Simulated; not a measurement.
# How long does r²SCAN take for InSi3H4F?

InSi3H4F has 9 atoms, and is taken here as neutral and with spin multiplicity 1. A run at the r²SCAN-D4/def2-SVP level (114 basis functions) took 2.6 s, on 2 threads of an Intel Xeon Platinum 8259CL (Cascade Lake).

Neighbour distances: In–Si 3.03 to 3.11 Å, Si–Si 2.31 Å, Si–F 1.80 Å, Si–H 1.49 Å. Single points, computed with an electronic-structure code. Each run used 2 threads of an Intel Xeon Platinum 8259CL (Cascade Lake).
- r²SCAN-D4 (def2-SVP, 114 functions; no search from other starts; core potential): 2.6 s; energy −1160.47267 hartree, HOMO–LUMO gap 2.17 eV
- HF (STO-3G, 63 functions): 0.99 s; energy −6639.94813 hartree

No ratio is drawn from the two times, since the runs differ in settings.

The r²SCAN-D4/def2-SVP run was launched with `dft run input.yaml --threads 2 --pin off --max-ram 4350MiB --events-out events.jsonl --progress --plain --runs-dir runs`.

Times are wall-clock times, each measured once on a shared host, where other jobs can slow it. The times of the program are those of a development build of December 2026. Unless noted, its times include a search for a lower state from other starts. Results belong to these settings; their convergence is not shown here.
